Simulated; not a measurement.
# The cost of calculations on Si2HOF3

Si2HOF3 (SMILES O=[SiH][Si](F)(F)F) has 7 atoms, and is taken here as neutral and with spin multiplicity 1. A run at the r²SCAN-D4/def2-SVP level (97 basis functions) took 2.3 s, on 1 thread of an Intel Xeon at 2.7 GHz. Every run below took under ten seconds.

Neighbour distances: Si–Si 2.27 Å, Si–F 1.59 Å, Si–O 1.50 Å, Si–H 1.47 Å. Single points, run with an electronic-structure code. Each one ran with 1 thread of an Intel Xeon at 2.7 GHz.

| Method | Basis | Energy (hartree) | HOMO–LUMO gap (eV) | Wall time | Notes |
| --- | --- | --- | --- | --- | --- |
| r²SCAN-D4 | def2-SVP (97 functions) | −953.81062 | 3.55 | 2.3 s | no search from other starts |
| HF | STO-3G (39 functions) | −939.73966 | – | 0.43 s |  |

No ratio is drawn from the two times, since the runs differ in settings.

The r²SCAN-D4/def2-SVP run was launched with `dft run input.yaml --threads 1 --pin off --max-ram 2610MiB --events-out events.jsonl --progress --plain --runs-dir runs`.

Times are wall-clock times, each measured once on a shared host, where other jobs can slow it. The program was a development build of December 2026, and later builds may differ in speed. Unless noted, its times include a search for a lower state from other starts. Results belong to these settings; their convergence is not shown here.
